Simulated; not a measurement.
# C3H7BF2Si: results and run times by method

C3H7BF2Si (SMILES FB(F)C1CC[SiH2]1) has 14 atoms, and is taken here as neutral and with spin multiplicity 1. A run at the CCSD(T)/def2-SVP level (137 basis functions) finished in 17 s, on 4 threads of an Arm Neoverse V2. Every run below took under a minute.

Neighbour distances include: Si–C 1.90 to 1.93 Å, B–F 1.33 Å, C–C 1.56 Å, B–C 1.54 Å. Single points, run with an electronic-structure code. Each run used 4 threads of an Arm Neoverse V2.

| Method | Basis | Energy (hartree) | Correlation energy (hartree) | Wall time | Notes |
| --- | --- | --- | --- | --- | --- |
| MP2 | def2-TZVPP (326 functions) | −631.66716 | −1.21804 | 5.7 s | 11 frozen orbitals |
| CCSD(T) | def2-SVP (137 functions) | −630.98454 | −1.04421 | 17 s | 11 frozen orbitals |

No ratio is drawn from the two times, since the runs differ in settings.

Another geometry was used too. Neighbour distances include: Si–C 1.91 to 1.94 Å, B–F 1.33 Å, C–C 1.54 to 1.55 Å, B–C 1.54 Å. Single point, computed with an electronic-structure code. Settings: def2-SVP (137 functions); no search from other starts. r²SCAN-D4 took 1.5 s on 4 threads of an Arm Neoverse V2. Result: energy −632.12517 hartree.

The CCSD(T)/def2-SVP run was launched with `dft run input.yaml --threads 4 --pin off --max-ram 7830MiB --events-out events.jsonl --progress --plain --runs-dir runs`.

Each time is the wall time of a single run on a shared host, where other jobs can slow it. The program was a development build of December 2026, and later builds may differ in speed. Unless noted, its times include a search for a lower state from other starts. The results hold for the settings shown, and need not be converged.
